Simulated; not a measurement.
# AlP2H: results and run times by method

AlP2H has 4 atoms, and is taken here with a charge of +1 and with spin multiplicity 4, which need not be its ground state. A run at the CCSDT(Q)/cc-pVDZ level (59 basis functions) took 65 s, on 1 thread of an Arm Neoverse V2. Every run below took under five minutes.

Neighbour distances: P–P 2.13 Å, Al–P 2.26 Å, Al–H 1.57 Å. Single points, run with an electronic-structure code. Each run used 1 thread of an Arm Neoverse V2.

| Method | Basis | Energy (hartree) | Correlation energy (hartree) | Wall time | Notes |
| --- | --- | --- | --- | --- | --- |
| PBE | cc-pVDZ (59 functions) | −924.89730 | – | 8.0 s | unrestricted |
| r²SCAN | cc-pVDZ (59 functions) | −925.27084 | – | 18 s | unrestricted; also forces |
| HF | cc-pVDZ (59 functions) | −923.65452 | – | 2.0 s | unrestricted |
| B3LYP | cc-pVDZ (59 functions) | −925.39948 | – | 7.0 s | unrestricted |
| r²SCAN0 | cc-pVDZ (59 functions) | −925.26079 | – | 15 s | unrestricted |
| ωB97M-V | cc-pVDZ (59 functions) | −925.29104 | – | 34 s | unrestricted; also forces |
| PBE-QIDH | cc-pVDZ (59 functions) | −924.68940 | – | 6.0 s | 15 frozen orbitals; unrestricted |
| MP2 | cc-pVDZ (59 functions) | −923.87571 | −0.23166 | 4.8 s | 15 frozen orbitals; restricted open-shell |
| RPA@PBE | cc-pVDZ (59 functions) | −924.05173 | −0.42212 | 17 s | 15 frozen orbitals; unrestricted |
| SC-NEVPT2(3,7) | 6-31G (41 functions) | −923.60272 | – | 4.3 s | restricted open-shell; also forces |
| CCSD(T) | cc-pVDZ (59 functions) | −923.92305 | −0.26852 | 14 s | 15 frozen orbitals; unrestricted; also forces |
| CCSDT(Q) | cc-pVDZ (59 functions) | −923.92555 | −0.27102 | 65 s | 15 frozen orbitals; unrestricted |

No ratio to PBE/cc-pVDZ is drawn for the higher levels, because of different settings or searches for a lower state. CCSDT(Q)/cc-pVDZ lies 2.50 millihartree below CCSD(T)/cc-pVDZ.

The CCSDT(Q)/cc-pVDZ run was launched with `dft run in.yaml --threads 1 --pin off --events-out ev --progress --plain --max-ram 2393MiB`.

Times are wall-clock times, each measured once on a shared host, where other jobs can slow it. The program was a development build of December 2026, and later builds may differ in speed. Unless noted, its times include a search for a lower state from other starts. Results belong to these settings; their convergence is not shown here.
